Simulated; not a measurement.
# CHBS at 2 levels of theory: results, times and hardware

CHBS (SMILES B=C=S) has 4 atoms, and is taken here as neutral and with spin multiplicity 3, which need not be its ground state. A run at the CCSD(T)/def2-TZVPP level (118 basis functions) finished in 35 s, on 1 thread of an AMD EPYC (Zen 3).

Neighbour distances: C–S 1.58 Å, B–C 1.39 Å, B–H 1.18 Å. Single points, computed with an electronic-structure code. Settings: unrestricted. Each run used 1 thread of an AMD EPYC (Zen 3).

| Method | Basis | Energy (hartree) | Correlation energy (hartree) | Dipole (D) | Wall time | Notes |
| --- | --- | --- | --- | --- | --- | --- |
| PBE0 | def2-TZVPD (129 functions) | −461.46513 | – | 0.82 | 13 s | also forces |
| CCSD(T) | def2-TZVPP (118 functions) | −461.05230 | −0.43251 | – | 35 s | 7 frozen orbitals |

No cost ratio is given, since the runs differ in settings.

The CCSD(T)/def2-TZVPP run was launched with `dft run input.yaml --threads 1 --pin off --max-ram 2610MiB --events-out events.jsonl --progress --plain --runs-dir runs`.

Times are wall-clock times, each measured once on a host shared with other jobs, which makes it rough. The program was a development build of December 2026, and later builds may differ in speed. Unless noted, its times include a search for a lower state from other starts. Results belong to these settings; their convergence is not shown here.
